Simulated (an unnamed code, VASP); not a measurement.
# AgC18: PBEsol and r²SCAN

The system is a slab of composition AgC18. A relaxation of the atoms at the r²SCAN level (19 atoms, 2×2×1 k mesh) needed 6.9 min in the unnamed code, on 4 threads of an Intel Xeon Gold 6455B (Sapphire Rapids).

Starting cell: 19 atoms, edges of 7.398, 7.398 and 12.000 Å, angles of 90°, 90° and 120°. Relaxation of the atoms, computed with the unnamed code. Further output: fields on a grid. Settings: plane waves to 500 eV with PAW; a 2×2×1 k mesh; spin-polarised. r²SCAN took 6.9 min on 4 threads of an Intel Xeon Gold 6455B (Sapphire Rapids). Result: no gap.

Cell: 19 atoms, edges of 7.398, 7.398 and 12.000 Å, angles of 90°, 90° and 120°. Its atoms' positions may differ from those above. Single point with forces, stress, populations and fields on a grid, run with VASP 6.6.1. Settings: plane waves to 520 eV with PAW (Ag, C); a 2×2×1 k mesh; spin-polarised. Result: no gap, largest force 0.010 eV/Å, net moment 0.47 μB.

The r²SCAN run was launched with `dft run input.yaml --threads 4 --pin off --max-ram 10240MiB --backend cpu --events-out ev --progress --plain --runs-dir out`.

Times are wall-clock times, each measured once on a host shared with other jobs, which makes it rough. The unnamed code was a development build of December 2026, and later builds may differ in speed. The 2×2×1 mesh is coarse, and a denser one would cost more. Some runs may not have reached the lowest state. The results hold for the settings shown, and need not be converged.
